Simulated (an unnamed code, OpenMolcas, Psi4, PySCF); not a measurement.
# The cost of calculations on PbTe

PbTe has 2 atoms, and is taken here with a charge of +1 and with spin multiplicity 2. A run at the CCSD(T)/def2-TZVPP level (100 basis functions) took 88 s in the unnamed code, on 1 thread of an Arm Neoverse V1.

Neighbour distances: Pb–Te 2.59 Å. Single points, computed with the unnamed code. Settings: def2-TZVPP (100 functions); unrestricted; core potential. Each one ran with 1 thread of an Arm Neoverse V1.

| Method | Energy (hartree) | Correlation energy (hartree) | Wall time | Notes |
| --- | --- | --- | --- | --- |
| PBE | −460.68474 | – | 30 s |  |
| SVWN5 | −460.01886 | – | 18 s |  |
| r²SCAN | −460.85058 | – | 75 s |  |
| HF | −458.63862 | – | 29 s |  |
| B3LYP | −460.81450 | – | 48 s |  |
| HSE06 | −460.66677 | – | 52 s |  |
| PBE0 | −460.66863 | – | 40 s |  |
| PBE-QIDH | −460.27521 | – | 56 s | 8 frozen orbitals |
| MP2 | −459.43758 | −0.79896 | 48 s | 8 frozen orbitals |
| RPA@PBE | −459.61165 | −1.00454 | 47 s | 8 frozen orbitals |
| CCSD(T) | −459.40716 | −0.76854 | 88 s | 8 frozen orbitals |

No ratio to PBE is drawn for the higher levels, because of different settings or searches for a lower state. MP2 gives 104 % of the correlation energy of CCSD(T).

The geometry is the same as above. Single points, computed with Psi4 1.11. Settings: def2-TZVPP (100 functions); unrestricted; core potential.

| Method | Energy (hartree) | Correlation energy (hartree) | Notes |
| --- | --- | --- | --- |
| PBE | −460.68474 | – |  |
| r²SCAN | −460.85078 | – |  |
| HF | −458.60886 | – | also forces |
| BHLYP | −460.46138 | – |  |
| B2PLYP | −460.24022 | – | 8 frozen orbitals; density fitting for correlation |
| MP2 | −459.42141 | −0.81255 | 8 frozen orbitals |
| MP3 | −459.35322 | −0.74436 | 8 frozen orbitals |
| CCSD | −459.36840 | −0.75954 | 8 frozen orbitals |

MP2 gives 107 % of the correlation energy of CCSD.

The geometry is the same as above. Single points, run with PySCF 2.14.0. Settings: def2-TZVPP (100 functions); unrestricted; core potential. Each one ran with 1 thread of an Arm Neoverse N1.

| Method | Energy (hartree) | Notes |
| --- | --- | --- |
| revPBE | −460.78858 |  |
| r²SCAN | −460.85056 |  |
| PBE0 | −460.66863 |  |
| B2PLYP | −460.24022 | 8 frozen orbitals |

The geometry is the same as above. Single points, computed with OpenMolcas 26.06. Settings: def2-TZVPP (100 functions); unrestricted; core potential. Each one ran with 1 thread of an Arm Neoverse V2.

| Method | Energy (hartree) |
| --- | --- |
| PBE | −460.68474 |
| r²SCAN | −460.85046 |
| HF | −458.63862 |
| PBE0 | −460.66863 |

The CCSD(T) run was launched with `dft run molecule.yaml --threads 1 --pin off --max-ram 3480MiB --events-out events.jsonl --progress --plain --runs-dir runs`.

Each time is the wall time of a single run on a shared host, where other jobs can slow it. The unnamed code was a development build of December 2026, and later builds may differ in speed. Unless noted, its times include a search for a lower state from other starts. The results hold for the settings shown, and need not be converged.
